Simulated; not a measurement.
# What r²SCAN and CCSD(T) cost for C7H10

C7H10 (SMILES C#CC1CC(C)C1) has 17 atoms, and is taken here as neutral and with spin multiplicity 1. A run at the CCSD(T)/def2-SVP level (148 basis functions) took 49 s, on 2 threads of an Intel Xeon at 2.5 GHz (Skylake/Cascade Lake).

Neighbour distances: C–C 1.22 to 1.56 Å, C–H 1.08 to 1.11 Å. Single points, run with an electronic-structure code. Hardware for each run: 2 threads of an Intel Xeon at 2.5 GHz (Skylake/Cascade Lake).

| Method | Basis | Energy (hartree) | Correlation energy (hartree) | Wall time | Notes |
| --- | --- | --- | --- | --- | --- |
| MP2 | def2-TZVPP (357 functions) | −272.05752 | −1.15691 | 46 s | 7 frozen orbitals |
| CCSD(T) | def2-SVP (148 functions) | −271.66871 | −1.06087 | 49 s | 7 frozen orbitals |

No cost ratio is given, since the runs differ in settings.

Another geometry was used too. Neighbour distances: C–C 1.20 to 1.55 Å, C–H 1.05 to 1.09 Å. Single point, computed with an electronic-structure code. Settings: def2-SVP (148 functions); no search from other starts. r²SCAN-D4 took 5.4 s on 2 threads of an Intel Xeon at 2.5 GHz (Skylake/Cascade Lake). Result: energy −272.29392 hartree, HOMO–LUMO gap 7.02 eV.

The CCSD(T)/def2-SVP run was launched with `dft run input.yaml --threads 2 --pin off --max-ram 5220MiB --events-out events.jsonl --progress --plain --runs-dir runs`.

Each time is the wall time of a single run on a shared host, where other jobs can slow it. The times of the program are those of a development build of December 2026. Unless noted, its times include a search for a lower state from other starts. Results belong to these settings; their convergence is not shown here.
